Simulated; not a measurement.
# The cost of calculations on Na2In2GeS6

The system is a periodic cell of composition Na2In2GeS6. A run at the r²SCAN level (22 atoms, 5×5×3 k mesh) needed 8.7 min, on 1 thread of an Arm Neoverse V1.

Starting cell: 22 atoms, space group Cc, edges of 7.231, 7.231 and 12.236 Å, angles of 105.6°, 105.6° and 65.5°, 25.07 Å³ per atom. Relaxation of the atoms, computed with an electronic-structure code. Further output: populations and field gradients. Settings: plane waves to 420 eV with PAW; a 5×5×3 k mesh; no spin polarisation. PBE took 17 min on 1 thread of an Arm Neoverse V1. Result: gap 2.28 eV.

Cell: 22 atoms, space group Cc, edges of 7.231, 7.231 and 12.236 Å, angles of 105.6°, 105.6° and 65.5°, 25.07 Å³ per atom. Single point with forces, stress, populations and field gradients, run with an electronic-structure code. Settings: plane waves to 500 eV with PAW; a 5×5×3 k mesh; no spin polarisation. r²SCAN took 8.7 min on 1 thread of an Arm Neoverse V1. Result: gap 2.66 eV, pressure −0.1 GPa, largest force 0.308 eV/Å.

The r²SCAN run was launched with `dft run input.yaml --threads 1 --pin off --max-ram 3072MiB --backend cpu --events-out ev --progress --plain --runs-dir out`.

Each time is the wall time of a single run on a shared host, where other jobs can slow it. The program was a development build of December 2026, and later builds may differ in speed. Gaps are read on the k mesh, which can miss the band edges. The results hold for the settings shown, and need not be converged.
